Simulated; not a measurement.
# C9H24SiSn at 2 levels of theory: results, times and hardware

C9H24SiSn has 35 atoms, and is taken here with a charge of +1 and with spin multiplicity 2. A run at the PBE0-D4/def2-SVP level (290 basis functions) took 27 s, on 4 threads of an AMD EPYC 7B13 (Zen 3). Every run below took under a minute.

Neighbour distances include: Sn–Si 2.60 Å, Sn–C 2.20 Å, Si–C 1.90 Å, C–C 1.53 Å. Single points, computed with an electronic-structure code. Settings: def2-SVP (290 functions); unrestricted; no search from other starts; core potential. Each one ran with 4 threads of an AMD EPYC 7B13 (Zen 3).
- PBE-D4 (started from an earlier run): 14 s; energy −859.94108 hartree
- PBE0-D4: 27 s; energy −860.05307 hartree

No cost ratio is given, since the runs differ in settings.

The PBE0-D4 run was launched with `dft run in.yaml --threads 4 --pin off --events-out ev --progress --plain --max-ram 6963MiB`.

Each time is the wall time of a single run on a shared host, where other jobs can slow it. The times of the program are those of a development build of December 2026. The results hold for the settings shown, and need not be converged.
